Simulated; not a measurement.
# In3PN2: results and run times by method

The system is a crystal of composition In3PN2. A run at the HSE06 level (6 atoms, 6×6×2 k mesh) needed 75 s, on 4 threads of an Arm Neoverse N1. Every run below took under five minutes.

Cell: 6 atoms, space group P3m1, edges of 3.720, 3.720 and 9.327 Å, angles of 90°, 90° and 120°, 18.63 Å³ per atom. Single points with forces and stress, computed with an electronic-structure code. Settings: no spin polarisation.

| Method | Basis | k mesh | Gap (eV) | Pressure (GPa) | Largest force (eV/Å) | Wall time | Hardware | Notes |
| --- | --- | --- | --- | --- | --- | --- | --- | --- |
| PBE | PAW, 420 eV | 12×12×4 | none | 2.9 | 0.117 | 12 s | 4 threads, AMD EPYC 7R43 (Zen 3) | also bands on a path |
| r²SCAN | PAW, 500 eV | 6×6×2 | none | 0.0 | 0.028 | 8.5 s | 4 threads, Arm Neoverse N1 | also fields on a grid |
| HSE06 | PAW, 420 eV | 6×6×2 | none | −0.8 | 0.158 | 75 s | 4 threads, Arm Neoverse N1 |  |

No ratio to PBE is drawn for r²SCAN or HSE06, since the runs differ in hardware and settings.

Starting cell: 6 atoms, space group P3m1, edges of 3.755, 3.755 and 9.427 Å, angles of 90°, 90° and 120°, 19.19 Å³ per atom. Relaxation of cell and atoms, computed with an electronic-structure code. Settings: plane waves to 500 eV with PAW; a 12×12×4 k mesh; no spin polarisation. r²SCAN took 82 s on 4 threads of an AMD EPYC 7R43 (Zen 3). Result: relaxed volume 18.63 Å³/atom, no gap.

The HSE06 run was launched with `dft run input.yaml --threads 4 --pin off --max-ram 4608MiB --backend cpu --events-out ev --progress --plain --runs-dir out`.

Each time is the wall time of a single run on a shared host, where other jobs can slow it. The times of the program are those of a development build of December 2026. Results belong to these settings; their convergence is not shown here.
